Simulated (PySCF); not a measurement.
# The cost of calculations on CuGeF4

CuGeF4 has 6 atoms, and is taken here with a charge of +1 and with spin multiplicity 1. An NMR calculation at the PBE0/pcSseg-1 level (154 basis functions) needed 20 s in PySCF, on 1 thread of an Intel Xeon Platinum 8259CL (Cascade Lake). Every run below took under a minute.

Neighbour distances: Ge–F 1.68 to 1.78 Å, Cu–F 1.98 Å. NMR calculation, run with PySCF 2.14.0 (with in-house routines). Settings: pcSseg-1 (154 functions); density fitting. PBE0 took 20 s on 1 thread of an Intel Xeon Platinum 8259CL (Cascade Lake). Result: HOMO–LUMO gap 5.62 eV.

The geometry is the same as above. Single point, run with PySCF 2.14.0 (with in-house routines). Settings: def2-TZVP (217 functions); density fitting. ωB97X-D3(BJ) took 18 s on 1 thread of an Intel Xeon Platinum 8259CL (Cascade Lake). Result: energy −4116.87776 hartree, HOMO–LUMO gap 10.50 eV.

Each time is the wall time of a single run on a host shared with other jobs, which makes it rough. Results belong to these settings; their convergence is not shown here.
